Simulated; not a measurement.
# What HF and r²SCAN cost for C4H8N2

C4H8N2 (SMILES N=C1CCC1N) has 14 atoms, and is taken here as neutral and with spin multiplicity 1. A run at the r²SCAN-D4/def2-SVP level (124 basis functions) finished in 2.7 s, on 2 threads of an Intel Xeon at 2.7 GHz.

Neighbour distances: C–N 1.25 to 1.45 Å, C–C 1.50 to 1.54 Å, N–H 1.01 to 1.02 Å, C–H 1.09 Å. Single points, run with an electronic-structure code. Each run used 2 threads of an Intel Xeon at 2.7 GHz.

| Method | Basis | Energy (hartree) | Wall time | Notes |
| --- | --- | --- | --- | --- |
| r²SCAN-D4 | def2-SVP (124 functions) | −266.33798 | 2.7 s | no search from other starts |
| HF | STO-3G (38 functions) | −261.69739 | 0.35 s |  |

No ratio is drawn from the two times, since the runs differ in settings.

The r²SCAN-D4/def2-SVP run was launched with `dft run input.yaml --threads 2 --pin off --max-ram 4350MiB --events-out events.jsonl --progress --plain --runs-dir runs`.

Times are wall-clock times, each measured once on a host shared with other jobs, which makes it rough. The program was a development build of December 2026, and later builds may differ in speed. Unless noted, its times include a search for a lower state from other starts. Results belong to these settings; their convergence is not shown here.
